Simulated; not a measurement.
# In36HSe36 at 3 levels of theory: results, times and hardware

The system is a supercell of composition In36HSe36. A run at the HSE06 level (73 atoms, 1×1×1 shifted k mesh) needed 3.0 min, on one NVIDIA H100 GPU and 5 threads of an AMD EPYC 7R13 (Zen 3), building on an earlier run.

Cell: 73 atoms, edges of 11.921, 11.921 and 16.895 Å, angles of 76.4°, 76.4° and 60°, 27.41 Å³ per atom. Single points with forces, run with an electronic-structure code. Settings: spin-polarised; total moment held. Each run used one NVIDIA H100 GPU and 5 threads of an AMD EPYC 7R13 (Zen 3).

| Method | Basis | k mesh | Gap (eV) | Largest force (eV/Å) | Net moment (μB) | Wall time | Notes |
| --- | --- | --- | --- | --- | --- | --- | --- |
| PBEsol | PAW (an earlier set), 420 eV | 2×2×2 shifted | 0.25 | 0.072 | 1.00 | 67 s | started from an earlier run; also populations, field gradients and analysis of states |
| r²SCAN | PAW (an earlier set), 500 eV | 2×2×2 shifted | 0.62 | 0.352 | 1.00 | 37 s |  |
| HSE06 | PAW (an earlier set), 420 eV | 1×1×1 shifted | – | 0.422 | – | 3.0 min | started from an earlier run; also populations, field gradients and analysis of states |

No ratio to PBEsol is drawn for r²SCAN or HSE06, since the runs differ in settings. At one k point in this cell, the results of HSE06 may be off.

Times are wall-clock times, each measured once on a shared host, where other jobs can slow it. Other jobs may have used the GPU too. The times of the program are those of a development build of December 2026. With spin, its times can include a search for a lower state. Gaps lie between the cell's highest filled and lowest empty level on the k mesh. Results belong to these settings; their convergence is not shown here.
